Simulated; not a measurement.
# COS2Te: results and run times by method

COS2Te (SMILES O=c1ss[te]1) has 5 atoms, and is taken here as neutral and with spin multiplicity 1. A run at the MP2/def2-TZVPP level (196 basis functions) finished in 12 s, on 1 thread of an Arm Neoverse V1.

Neighbour distances include: Te–S 2.49 Å, C–Te 2.21 Å, S–S 2.14 Å, C–S 1.79 Å. Single points, computed with an electronic-structure code. Settings: core potential. Hardware for each run: 1 thread of an Arm Neoverse V1.

| Method | Basis | Energy (hartree) | Correlation energy (hartree) | HOMO–LUMO gap (eV) | Dipole (D) | Wall time | Notes |
| --- | --- | --- | --- | --- | --- | --- | --- |
| PBE0 | def2-TZVPD (228 functions) | −1177.42860 | – | 3.10 | 1.96 | 21 s | also forces |
| MP2 | def2-TZVPP (196 functions) | −1176.02910 | −1.18529 | – | – | 12 s | 16 frozen orbitals |
| CCSD(T) | def2-SVP (90 functions) | −1175.14587 | −0.73841 | – | – | 14 s | 16 frozen orbitals |

No ratio to PBE0/def2-TZVPD is drawn for MP2/def2-TZVPP or CCSD(T)/def2-SVP, since the runs differ in settings.

Another geometry was used too. Neighbour distances include: Te–S 2.43 Å, C–Te 2.17 Å, S–S 2.09 Å, C–S 1.75 Å. Single point, computed with an electronic-structure code. Settings: def2-SVP (90 functions); no search from other starts; core potential. r²SCAN-D4 took 2.9 s on 1 thread of an Arm Neoverse V1. Result: energy −1177.38852 hartree.

The MP2/def2-TZVPP run was launched with `dft run input.yaml --threads 1 --pin off --max-ram 2610MiB --events-out events.jsonl --progress --plain --runs-dir runs`.

Each time is the wall time of a single run on a host shared with other jobs, which makes it rough. The times of the program are those of a development build of December 2026. Unless noted, its times include a search for a lower state from other starts. The results hold for the settings shown, and need not be converged.
